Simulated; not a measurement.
# C2H9NOSi3: results and run times by method

C2H9NOSi3 (SMILES CO[Si]([SiH3])([SiH3])C#N) has 16 atoms, and is taken here as neutral and with spin multiplicity 1. A run at the CCSD(T)/def2-SVP level (155 basis functions) finished in 47 s, on 2 threads of an Intel Xeon Platinum 8259CL (Cascade Lake).

Neighbour distances include: Si–Si 2.34 to 2.36 Å, Si–O 1.67 Å, Si–C 1.87 Å, C–O 1.42 Å. Single points, run with an electronic-structure code. Hardware for each run: 2 threads of an Intel Xeon Platinum 8259CL (Cascade Lake).
- MP2 (def2-TZVPP, 376 functions; 19 frozen orbitals): 28 s; energy −1078.34702 hartree, correlation energy −1.11516 hartree
- CCSD(T) (def2-SVP, 155 functions; 19 frozen orbitals): 47 s; energy −1077.68078 hartree, correlation energy −1.00861 hartree

No ratio is drawn from the two times, since the runs differ in settings.

Another geometry was used too. Neighbour distances include: Si–Si 2.33 Å, Si–O 1.64 Å, Si–C 1.87 Å, C–O 1.39 Å. Single point, run with an electronic-structure code. Settings: def2-SVP (155 functions); no search from other starts. r²SCAN-D4 took 3.6 s on 2 threads of an Intel Xeon Platinum 8259CL (Cascade Lake). Result: energy −1079.44906 hartree, HOMO–LUMO gap 4.82 eV.

The CCSD(T)/def2-SVP run was launched with `dft run input.yaml --threads 2 --pin off --max-ram 5220MiB --events-out events.jsonl --progress --plain --runs-dir runs`.

Times are wall-clock times, each measured once on a shared host, where other jobs can slow it. The times of the program are those of a development build of December 2026. Unless noted, its times include a search for a lower state from other starts. Results belong to these settings; their convergence is not shown here.
